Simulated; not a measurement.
# CH4FNSi: results and run times by method

CH4FNSi has 8 atoms, and is taken here with a charge of +1 and with spin multiplicity 2. A run at the r²SCAN50-D4/STO-3G level (28 basis functions) took 2.1 s, on 2 threads of an Arm Neoverse V2.

Neighbour distances include: Si–C 1.90 Å, C–F 1.35 Å, C–N 1.25 Å, Si–H 1.48 Å. Single point, run with an electronic-structure code. Settings: STO-3G (28 functions); unrestricted. r²SCAN50-D4 took 2.1 s on 2 threads of an Arm Neoverse V2. Result: energy −478.15306 hartree.

Another geometry was used too. Neighbour distances include: Si–C 1.90 Å, C–F 1.28 Å, C–N 1.24 Å, Si–H 1.49 to 1.51 Å. The geometry need not be a minimum. Single point with forces, computed with an electronic-structure code. Settings: def2-SVP (80 functions); unrestricted. PBEsol-D3(BJ)-ATM took 2.5 s on 2 threads of an Arm Neoverse V2. Result: energy −482.38088 hartree.

The r²SCAN50-D4/STO-3G run was launched with `dft run in.yaml --threads 2 --pin off --events-out ev --progress --plain --max-ram 4352MiB`.

Times are wall-clock times, each measured once on a host shared with other jobs, which makes it rough. The program was a development build of December 2026, and later builds may differ in speed. Unless noted, its times include a search for a lower state from other starts. The results hold for the settings shown, and need not be converged.
